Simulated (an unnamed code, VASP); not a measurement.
# How long does PBE0 take for Si16C15As?

The system is a supercell of composition Si16C15As with a charge of −1 per cell. A run at the PBE0 level (32 atoms, 1×1×1 shifted k mesh) finished in 2.9 min in VASP, with 1 MPI rank on an AMD EPYC (Zen 5).

Cell: 32 atoms, edges of 6.188, 6.188 and 10.129 Å, angles of 90°, 90° and 120°, 10.50 Å³ per atom. Single points with forces, computed with the unnamed code. Settings: a 1×1×1 shifted k mesh; no spin polarisation. Hardware for each run: 8 threads of an Arm Neoverse V2.
- LDA (plane waves to 420 eV with PAW (an earlier set)): gap 1.46 eV, largest force 0.095 eV/Å
- PBE (plane waves to 550 eV with PAW (an earlier set)): gap 1.53 eV, largest force 0.010 eV/Å
- r²SCAN (plane waves to 500 eV with PAW (an earlier set)): gap 1.83 eV, largest force 0.180 eV/Å

No ratio to PBE is drawn for r²SCAN, since the runs differ in settings.

Cell: 32 atoms, edges of 6.188, 6.188 and 10.129 Å, angles of 90°, 90° and 120°, 10.50 Å³ per atom. Its atoms' positions may differ from those above. Single points with forces and stress, computed with VASP 6.6.1. Settings: plane waves to 520 eV with PAW (As, C, Si); a 1×1×1 shifted k mesh; no spin polarisation; symmetry off. Each run used 1 MPI rank on an AMD EPYC (Zen 5).
- PBE: 55 s; largest force 12.476 eV/Å
- PBE0 (PRECFOCK = Fast; also fields on a grid): 2.9 min; largest force 12.556 eV/Å

No ratio is drawn from the two times, since the runs differ in settings. The forces show that the atoms are well away from equilibrium. The time of PBE0 includes a first step with PBE, which took 54 s.

Each step of the PBE0 run was launched with `mpirun -np 1 vasp_std > vasp.out`.

Times are wall-clock times, each measured once on a host shared with other jobs, which makes it rough. The unnamed code was a development build of December 2026. Gaps lie between the cell's highest filled and lowest empty level on the k mesh. The 1×1×1 mesh is coarse, and a denser one would cost more. Results belong to these settings; their convergence is not shown here.
